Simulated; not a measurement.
# What PBE and CCSD(T) cost for CH5BTe

CH5BTe has 8 atoms, and is taken here as neutral and with spin multiplicity 1. A run at the CCSD(T)/def2-TZVPP level (182 basis functions) finished in 69 s, on 2 threads of an Arm Neoverse V2. Every run below took under five minutes.

Neighbour distances include: C–Te 2.20 Å, B–Te 2.20 Å, Te–H 1.66 Å, C–H 1.09 Å. Single points, computed with an electronic-structure code. Settings: def2-TZVPP (182 functions); core potential. Hardware for each run: 2 threads of an Arm Neoverse V2.

| Method | Energy (hartree) | Correlation energy (hartree) | HOMO–LUMO gap (eV) | Wall time | Notes |
| --- | --- | --- | --- | --- | --- |
| PBE-D4 | −333.76214 | – | – | 1.6 s |  |
| r²SCAN-D4 | −333.92565 | – | – | 3.5 s |  |
| B3LYP-D4 | −333.97473 | – | – | 1.9 s |  |
| PBE0-D4 | −333.78862 | – | 3.27 | 2.0 s |  |
| ωB97M-V | −333.78121 | – | – | 8.5 s |  |
| CCSD(T) | −333.12598 | −0.79710 | – | 69 s | 6 frozen orbitals |

With matching settings and hardware, r²SCAN-D4 took about 2.2 times as long as PBE-D4, ωB97M-V about 5.3 times and CCSD(T) about 43 times.

The CCSD(T) run was launched with `dft run in.yaml --threads 2 --pin off --events-out ev --progress --plain --max-ram 4352MiB`.

Times are wall-clock times, each measured once on a host shared with other jobs, which makes it rough. The times of the program are those of a development build of December 2026. Unless noted, its times include a search for a lower state from other starts. Results belong to these settings; their convergence is not shown here.
